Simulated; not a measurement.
# The cost of calculations on C3H5AlF2

C3H5AlF2 (SMILES F[CH2][Al]1[CH2][CH]1F) has 11 atoms, and is taken here as neutral and with spin multiplicity 1. A run at the CCSD(T)/def2-TZVPP level (267 basis functions) finished in 4.9 min, on 4 threads of an Arm Neoverse V1. Every run below took under ten minutes.

Neighbour distances: Al–C 1.92 to 1.98 Å, C–F 1.38 to 1.39 Å, C–C 1.54 Å, C–H 1.09 to 1.10 Å. Single points, computed with an electronic-structure code. Hardware for each run: 4 threads of an Arm Neoverse V1.

| Method | Basis | Energy (hartree) | Correlation energy (hartree) | HOMO–LUMO gap (eV) | Dipole (D) | Wall time | Notes |
| --- | --- | --- | --- | --- | --- | --- | --- |
| PBE-D4 | def2-TZVPP (267 functions) | −559.02344 | – | 2.98 | 2.93 | 3.0 s | also forces |
| r²SCAN-D4 | def2-TZVPP (267 functions) | −559.31601 | – | 3.48 | 3.07 | 5.5 s | also forces |
| PBE0-D4 | def2-TZVPP (267 functions) | −559.05373 | – | 4.92 | – | 3.5 s |  |
| ωB97M-V | def2-TZVPP (267 functions) | −559.37412 | – | 8.71 | 3.26 | 13 s | also forces |
| ωB97X-V | def2-TZVPP (267 functions) | −559.35274 | – | 9.14 | – | 9.0 s |  |
| B2PLYP | def2-TZVPP (267 functions) | −559.16231 | – | – | – | 6.5 s | 10 frozen orbitals |
| MP2 | def2-QZVPP (505 functions) | −558.52778 | −1.15990 | – | – | 26 s | 10 frozen orbitals |
| CCSD(T) | def2-TZVPP (267 functions) | −558.49495 | −1.14813 | – | – | 4.9 min | 10 frozen orbitals |

At the same numerical settings on the same kind of machine, r²SCAN-D4/def2-TZVPP took about 1.9 times as long as PBE-D4/def2-TZVPP, and ωB97M-V/def2-TZVPP about 4.4 times. No ratio to PBE-D4/def2-TZVPP is drawn for the other higher levels, since the runs differ in settings.

The CCSD(T)/def2-TZVPP run was launched with `dft run in.yaml --threads 4 --pin off --events-out ev --progress --plain --max-ram 10444MiB`.

Times are wall-clock times, each measured once on a host shared with other jobs, which makes it rough. The times of the program are those of a development build of December 2026. Unless noted, its times include a search for a lower state from other starts. The results hold for the settings shown, and need not be converged.
